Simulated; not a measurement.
# CH6OSiTe: results and run times by method

CH6OSiTe (SMILES OC[SiH2][TeH]) has 10 atoms, and is taken here as neutral and with spin multiplicity 1. A run at the CCSD(T)/def2-TZVPP level (238 basis functions) needed 3.1 min, on 4 threads of an Arm Neoverse V1. Every run below took under five minutes.

Neighbour distances include: Si–Te 2.49 Å, Si–C 1.89 Å, C–O 1.41 Å, Te–H 1.66 Å. Single points, run with an electronic-structure code. Settings: core potential. Hardware for each run: 4 threads of an Arm Neoverse V1.

| Method | Basis | Energy (hartree) | Correlation energy (hartree) | HOMO–LUMO gap (eV) | Dipole (D) | Wall time | Notes |
| --- | --- | --- | --- | --- | --- | --- | --- |
| PBE-D4 | def2-TZVPP (238 functions) | −674.22939 | – | 4.04 | 1.39 | 2.5 s | also forces |
| r²SCAN-D4 | def2-TZVPP (238 functions) | −674.53477 | – | 4.51 | 1.48 | 4.8 s | also forces |
| B3LYP-D4 | def2-TZVPP (238 functions) | −674.64709 | – | 5.43 | 1.50 | 4.6 s | also forces |
| PBE0-D4 | def2-TZVPP (238 functions) | −674.28357 | – | 5.88 | – | 3.3 s |  |
| ωB97X-V | def2-TZVPP (238 functions) | −674.41956 | – | 10.07 | – | 8.0 s |  |
| B2PLYP | def2-TZVPP (238 functions) | −674.12912 | – | – | – | 6.0 s | 11 frozen orbitals |
| MP2 | def2-QZVPP (446 functions) | −673.44621 | −1.20940 | – | – | 20 s | 11 frozen orbitals |
| CCSD(T) | def2-TZVPP (238 functions) | −673.27344 | −1.05301 | – | – | 3.1 min | 11 frozen orbitals |

On like hardware and at like settings, r²SCAN-D4/def2-TZVPP took about 1.9 times as long as PBE-D4/def2-TZVPP, and B3LYP-D4/def2-TZVPP about 1.8 times. No ratio to PBE-D4/def2-TZVPP is drawn for the other higher levels, since the runs differ in settings.

The CCSD(T)/def2-TZVPP run was launched with `dft run in.yaml --threads 4 --pin off --events-out ev --progress --plain --max-ram 10444MiB`.

Times are wall-clock times, each measured once on a shared host, where other jobs can slow it. The times of the program are those of a development build of December 2026. Unless noted, its times include a search for a lower state from other starts. Results belong to these settings; their convergence is not shown here.
